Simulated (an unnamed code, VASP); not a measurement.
# The cost of calculations on Ag6Sb2

The system is a supercell of composition Ag6Sb2. A run at the r²SCAN level (8 atoms, 3×4×4 k mesh) finished in 6.5 min in VASP, with 1 MPI rank on an AMD EPYC (Zen 5).

Cell: 8 atoms, edges of 4.903, 6.065 and 5.358 Å, angles of 90°, 19.92 Å³ per atom. Single point with forces and stress, computed with the unnamed code. Settings: plane waves to 420 eV with PAW; a 3×3×3 k mesh; no spin polarisation; PBE. Result: no gap, pressure 0.0 GPa, largest force 0.288 eV/Å.

Another structure of this composition: 8 atoms, edges of 6.093, 4.954 and 5.257 Å, angles of 91.8°, 91.1° and 87.7°, 19.81 Å³ per atom. Single point with forces and stress, computed with VASP 6.6.1. Settings: plane waves to 440 eV with PAW (Ag, Sb); a 3×4×4 k mesh; no spin polarisation. r²SCAN took 6.5 min with 1 MPI rank on an AMD EPYC (Zen 5). Result: no gap, pressure 2.3 GPa, largest force 1.150 eV/Å.

The forces show that the atoms are well away from equilibrium. The time of r²SCAN includes a first step with PBE, which took 86 s.

Each step of the r²SCAN run was launched with `mpirun -np 1 vasp_std > vasp.out`.

Times are wall-clock times, each measured once on a shared host, where other jobs can slow it. Results belong to these settings; their convergence is not shown here.
